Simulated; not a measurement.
# How long does r²SCAN take for AlPO4?

The system is a crystal of composition AlPO4. A run at the r²SCAN level (18 atoms, 5×5×2 k mesh) finished in 23 s, on 1 thread of an AMD EPYC 9R14 (Zen 4).

Cell: 18 atoms, space group P6_422, edges of 5.113, 5.113 and 11.254 Å, angles of 90°, 90° and 120°, 14.16 Å³ per atom. Single points with forces and stress, run with an electronic-structure code. Settings: no spin polarisation.

| Method | Basis | k mesh | Gap (eV) | Pressure (GPa) | Largest force (eV/Å) | Wall time | Hardware | Notes |
| --- | --- | --- | --- | --- | --- | --- | --- | --- |
| PBE | PAW, 420 eV | 6×6×2 | 5.67 | 5.8 | 0.606 | 4.7 s | 4 threads, Arm Neoverse V1 |  |
| PBEsol | PAW, 600 eV | 6×6×2 | 5.60 | 3.3 | 0.463 | 1.9 s | 8 threads, AMD EPYC 9R45 (Zen 5) |  |
| r²SCAN | PAW, 500 eV | 5×5×2 | 6.27 | 1.1 | 0.199 | 23 s | 1 thread, AMD EPYC 9R14 (Zen 4) | also populations and field gradients |

No ratio to PBE is drawn for r²SCAN, since the runs differ in hardware and settings.

The r²SCAN run was launched with `dft run input.yaml --threads 1 --pin off --max-ram 2560MiB --backend cpu --events-out ev --progress --plain --runs-dir out`.

Times are wall-clock times, each measured once on a shared host, where other jobs can slow it. The times of the program are those of a development build of December 2026. Gaps are read on the k mesh, which can miss the band edges. Results belong to these settings; their convergence is not shown here.
